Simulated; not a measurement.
# The cost of calculations on CH4B5F3

CH4B5F3 has 13 atoms, and is taken here with a charge of −2 and with spin multiplicity 3, which need not be its ground state. A run at the PBE0-D4/def2-TZVPD level (378 basis functions) needed 5.7 min, on 4 threads of an Intel Xeon at 2.7 GHz.

Neighbour distances: C–F 1.39 Å, B–C 1.57 Å, B–B 1.67 to 1.83 Å, B–H 1.22 to 1.23 Å. Single points, run with an electronic-structure code. Settings: def2-TZVPD (378 functions); unrestricted; no search from other starts. Each run used 4 threads of an Intel Xeon at 2.7 GHz.
- PBE-D4 (started from an earlier run): 80 s; energy −463.84919 hartree
- r²SCAN-D4 (started from an earlier run): 2.5 min; energy −464.14182 hartree
- PBE0-D4: 5.7 min; energy −463.86731 hartree

No ratio to PBE-D4 is drawn for r²SCAN-D4 or PBE0-D4, because of different settings or a start from an earlier run. The highest filled level lies above zero in at least one run, where the extra charge is then held only by the finite basis.

The PBE0-D4 run was launched with `dft run in.yaml --threads 4 --pin off --events-out ev --progress --plain --max-ram 4787MiB`.

Each time is the wall time of a single run on a host shared with other jobs, which makes it rough. The times of the program are those of a development build of December 2026. Results belong to these settings; their convergence is not shown here.
